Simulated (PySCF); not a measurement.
# The cost of calculations on NH7O2

NH7O2 (SMILES N.O.O) has 10 atoms, and is taken here as neutral and with spin multiplicity 1. An NMR calculation at the PBE0/pcSseg-2 level (206 basis functions) took 26 s in PySCF, on 1 thread of an Arm Neoverse N1. Every run below took under a minute.

Neighbour distances: O–H 0.96 to 0.99 Å, N–H 1.01 to 1.02 Å. No bond of normal length joins NH3, H2O and H2O, which come within 1.84 Å. NMR calculation with field gradients, computed with PySCF 2.14.0 (with in-house routines). Settings: pcSseg-2 (206 functions); density fitting. PBE0 took 26 s on 1 thread of an Arm Neoverse N1. Result: mean H shielding 28.98 ppm, HOMO–LUMO gap 8.56 eV.

Another geometry was used too. Neighbour distances: O–H 0.96 to 0.99 Å, N–H 1.02 Å. No bond of normal length joins H2O, H2O and NH3, which come within 1.81 Å. TDDFT calculation with polarisability, computed with PySCF 2.14.0 (with in-house routines). Settings: def2-SVPD (122 functions); density fitting. CAM-B3LYP (6 singlets and 2 triplets) took 9.1 s on 1 thread of an Arm Neoverse V1. Result: lowest singlet excitation 7.38 eV, HOMO–LUMO gap 10.85 eV.

Times are wall-clock times, each measured once on a shared host, where other jobs can slow it. Results belong to these settings; their convergence is not shown here.
